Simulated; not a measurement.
# How long does r²SCAN take for Ag2HgSiSe4?

The system is a crystal of composition Ag2HgSiSe4. A run at the r²SCAN level (8 atoms, 6×6×6 k mesh) finished in 64 s, on 2 threads of an Arm Neoverse V1. Every run below took under five minutes.

Cell: 8 atoms, space group I-4, edges of 7.116 Å, angles of 129.8°, 129.8° and 73.7°, 25.92 Å³ per atom. Single points with forces and stress, run with an electronic-structure code. Settings: a 6×6×6 k mesh; no spin polarisation. Hardware for each run: 2 threads of an Arm Neoverse V1.
- PBE (plane waves to 420 eV with PAW; also bands on a path): 36 s; gap 0.36 eV, pressure 1.7 GPa, largest force 0.195 eV/Å
- r²SCAN (plane waves to 500 eV with PAW): 64 s; gap 0.75 eV, pressure 0.0 GPa, largest force 0.001 eV/Å

No ratio is drawn from the two times, since the runs differ in settings.

Starting cell: 8 atoms, space group I-4, edges of 7.087 Å, angles of 130.5°, 130.5° and 72.6°, 25.14 Å³ per atom. Relaxation of cell and atoms, computed with an electronic-structure code. Settings: plane waves to 500 eV with PAW; a 6×6×6 k mesh; no spin polarisation. r²SCAN+rVV10 took 3.1 min on 4 threads of an Arm Neoverse V1. Result: relaxed volume 25.45 Å³/atom, gap 0.76 eV.

The r²SCAN run was launched with `dft run input.yaml --threads 2 --pin off --max-ram 3686MiB --backend cpu --events-out ev --progress --plain --runs-dir out`.

Times are wall-clock times, each measured once on a shared host, where other jobs can slow it. The times of the program are those of a development build of December 2026. Gaps are read on the k mesh, which can miss the band edges. The results hold for the settings shown, and need not be converged.
